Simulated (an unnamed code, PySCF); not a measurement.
# How long does CCSD(T) take for C4H9BO2?

C4H9BO2 (SMILES CC1OBOC1C) has 16 atoms, and is taken here as neutral and with spin multiplicity 1. A run at the CCSD(T)/def2-SVP level (143 basis functions) needed 34 s in the unnamed code, on 4 threads of an Arm Neoverse V1.

Neighbour distances include: C–O 1.44 Å, B–O 1.36 Å, C–C 1.51 to 1.55 Å, C–H 1.10 to 1.11 Å. Single points, computed with the unnamed code. Each one ran with 4 threads of an Arm Neoverse V1.
- MP2 (def2-TZVPP, 343 functions; 7 frozen orbitals): 9.3 s; energy −332.59901 hartree, correlation energy −1.24581 hartree
- CCSD(T) (def2-SVP, 143 functions; 7 frozen orbitals): 34 s; energy −332.07537 hartree, correlation energy −1.10155 hartree

No cost ratio is given, since the runs differ in settings.

Another geometry was used too. Neighbour distances include: C–O 1.42 Å, B–O 1.36 Å, C–C 1.52 to 1.56 Å, C–H 1.09 to 1.10 Å. NMR calculation, run with PySCF 2.14.0 (with in-house routines). Settings: def2-SVP (143 functions); density fitting; CAM-B3LYP. Result: mean C shielding 143.5 ppm, mean H shielding 29.72 ppm, HOMO–LUMO gap 11.62 eV.

Neighbour distances include: C–O 1.42 Å, B–O 1.36 Å, C–C 1.52 to 1.56 Å, C–H 1.09 to 1.10 Å. Single point, run with the unnamed code. Settings: def2-SVP (143 functions); no search from other starts. r²SCAN-D4 took 2.0 s on 4 threads of an Arm Neoverse V1. Result: energy −332.79874 hartree.

The CCSD(T)/def2-SVP run was launched with `dft run input.yaml --threads 4 --pin off --max-ram 7830MiB --events-out events.jsonl --progress --plain --runs-dir runs`.

Each time is the wall time of a single run on a host shared with other jobs, which makes it rough. The unnamed code was a development build of December 2026, and later builds may differ in speed. Unless noted, its times include a search for a lower state from other starts. The results hold for the settings shown, and need not be converged.
